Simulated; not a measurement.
# C9H21FSi at 11 levels of theory: results, times and hardware

C9H21FSi (SMILES CC(C)[Si](F)(C(C)C)C(C)C) has 32 atoms, and is taken here as neutral and with spin multiplicity 1. A run at the CCSD(T)/def2-TZVPP level (646 basis functions) needed 98 s, on one NVIDIA H100 GPU and 11 threads of an AMD EPYC 7R13 (Zen 3). Every run below took under five minutes.

Neighbour distances: Si–F 1.62 Å, Si–C 1.88 to 1.89 Å, C–C 1.53 Å, C–H 1.09 to 1.10 Å. Single points, computed with an electronic-structure code. Hardware for each run: one NVIDIA H100 GPU and 11 threads of an AMD EPYC 7R13 (Zen 3).

| Method | Basis | Energy (hartree) | Correlation energy (hartree) | HOMO–LUMO gap (eV) | Dipole (D) | Wall time | Notes |
| --- | --- | --- | --- | --- | --- | --- | --- |
| LDA | def2-TZVPP (646 functions) | −740.04127 | – | 6.14 | – | 2.2 s |  |
| revPBE-D4 | def2-TZVPP (646 functions) | −745.09430 | – | 6.40 | – | 2.3 s |  |
| B97M-V | def2-TZVPP (646 functions) | −745.13628 | – | 6.72 | – | 3.2 s |  |
| r²SCAN-D4 | def2-TZVPP (646 functions) | −744.94363 | – | 7.12 | 1.55 | 2.9 s | also forces |
| HSE06-D4 | def2-TZVPP (646 functions) | −744.55612 | – | 7.60 | – | 2.6 s |  |
| PBE0-D4 | def2-TZVPP (646 functions) | −744.59191 | – | 8.37 | – | 2.3 s |  |
| r²SCANh-D4 | def2-TZVPP (646 functions) | −744.92760 | – | 7.85 | – | 2.6 s |  |
| B2PLYP | def2-TZVPP (646 functions) | −744.70225 | – | – | – | 3.7 s | 15 frozen orbitals |
| MP2 | def2-QZVPP (1270 functions) | −743.82067 | −2.10137 | – | – | 7.5 s | 15 frozen orbitals |
| RPA@PBE | def2-TZVPP (646 functions) | −744.85553 | −3.27882 | – | – | 4.3 s | 15 frozen orbitals |
| CCSD(T) | def2-TZVPP (646 functions) | −743.84773 | −2.15856 | – | – | 98 s | 15 frozen orbitals |

No ratio to LDA/def2-TZVPP is drawn for the higher levels, because of different settings or a GPU on a shared host.

The CCSD(T)/def2-TZVPP run was launched with `dft run in.yaml --threads 11 --pin off --events-out ev --progress --plain --max-ram 110592MiB --backend cuda --devices 0, --max-vram 75GiB`.

Each time is the wall time of a single run on a host shared with other jobs, which makes it rough. The program was a development build of December 2026, and later builds may differ in speed. Unless noted, its times include a search for a lower state from other starts. Results belong to these settings; their convergence is not shown here.
